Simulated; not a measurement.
# What r²SCAN and CCSD(T) cost for InSnSiNH4

InSnSiNH4 has 8 atoms, and is taken here as neutral and with spin multiplicity 1. A run at the CCSD(T)/def2-SVP level (104 basis functions) needed 14 s, on 2 threads of an Arm Neoverse V1. Every run below took under a minute.

Neighbour distances include: In–Sn 3.36 Å, Sn–N 2.04 Å, In–N 2.23 Å, Si–N 1.74 Å. Single points, run with an electronic-structure code. Settings: core potential. Hardware for each run: 2 threads of an Arm Neoverse V1.

| Method | Basis | Energy (hartree) | Correlation energy (hartree) | HOMO–LUMO gap (eV) | Dipole (D) | Wall time | Notes |
| --- | --- | --- | --- | --- | --- | --- | --- |
| PBE0 | def2-TZVPD (228 functions) | −750.98686 | – | 4.20 | 1.57 | 12 s | also forces |
| MP2 | def2-TZVPP (229 functions) | −749.28929 | −0.93460 | – | – | 8.4 s | 14 frozen orbitals |
| CCSD(T) | def2-SVP (104 functions) | −748.67992 | −0.51039 | – | – | 14 s | 14 frozen orbitals |

No ratio to PBE0/def2-TZVPD is drawn for MP2/def2-TZVPP or CCSD(T)/def2-SVP, since the runs differ in settings.

Another geometry was used too. Neighbour distances include: In–Sn 3.47 Å, Sn–N 1.98 Å, In–N 2.28 Å, Si–N 1.72 Å. Single point, computed with an electronic-structure code. Settings: def2-SVP (104 functions); no search from other starts; core potential. r²SCAN-D4 took 2.5 s on 2 threads of an Arm Neoverse V1. Result: energy −751.07446 hartree.

The CCSD(T)/def2-SVP run was launched with `dft run input.yaml --threads 2 --pin off --max-ram 4350MiB --events-out events.jsonl --progress --plain --runs-dir runs`.

Times are wall-clock times, each measured once on a shared host, where other jobs can slow it. The program was a development build of December 2026, and later builds may differ in speed. Unless noted, its times include a search for a lower state from other starts. The results hold for the settings shown, and need not be converged.
